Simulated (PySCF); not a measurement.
# What PBE and CCSDT cost for BHOCl

BHOCl (SMILES O[B]Cl) has 4 atoms, and is taken here as neutral and with spin multiplicity 4, which need not be its ground state. A run at the CCSDT/STO-6G level (20 basis functions) finished in 3.3 s in PySCF, on 1 thread of an Intel Xeon Platinum 8488C (Sapphire Rapids). Every run below took under a minute.

Neighbour distances: B–Cl 1.74 Å, B–O 1.33 Å, O–H 0.96 Å. Single points, computed with PySCF 2.14.0. Settings: STO-6G (20 functions); unrestricted. Each one ran with 1 thread of an Intel Xeon Platinum 8488C (Sapphire Rapids).

| Method | Energy (hartree) | Correlation energy (hartree) | Dipole (D) | Wall time | Notes |
| --- | --- | --- | --- | --- | --- |
| PBE | −558.30302 | – | 2.92 | 4.8 s |  |
| SVWN5 | −556.23317 | – | 2.87 | 2.9 s |  |
| r²SCAN | −558.59083 | – | 3.25 | 6.9 s |  |
| B3LYP | −558.61352 | – | 3.21 | 5.1 s |  |
| M06-2X | −558.54409 | – | 3.68 | 11 s |  |
| PBE0 | −558.37926 | – | 3.49 | 4.5 s |  |
| B2PLYP | −558.30080 | – | – | 7.8 s | 7 frozen orbitals |
| MP2 | −557.55622 | −0.03930 | – | 0.80 s | 7 frozen orbitals |
| CISD | −557.57199 | −0.05507 | – | 0.80 s | 7 frozen orbitals |
| CCSD(T) | −557.57472 | −0.05780 | – | 0.86 s | 7 frozen orbitals |
| CCSDT | −557.57524 | −0.05832 | – | 3.3 s | 7 frozen orbitals |

With matching settings and hardware, PBE0 took about as long as PBE, B2PLYP about 1.6 times as long and CCSDT about 0.69 times as long. A ratio under one can come from fewer iterations or a quieter host. No ratio to PBE is drawn for MP2, CISD or CCSD(T), because of a very short run. CCSDT lies 0.52 millihartree below CCSD(T).

The CCSDT run was launched with `OMP_NUM_THREADS=1 python job.py`.

Each time is the wall time of a single run on a host shared with other jobs, which makes it rough. The results hold for the settings shown, and need not be converged.
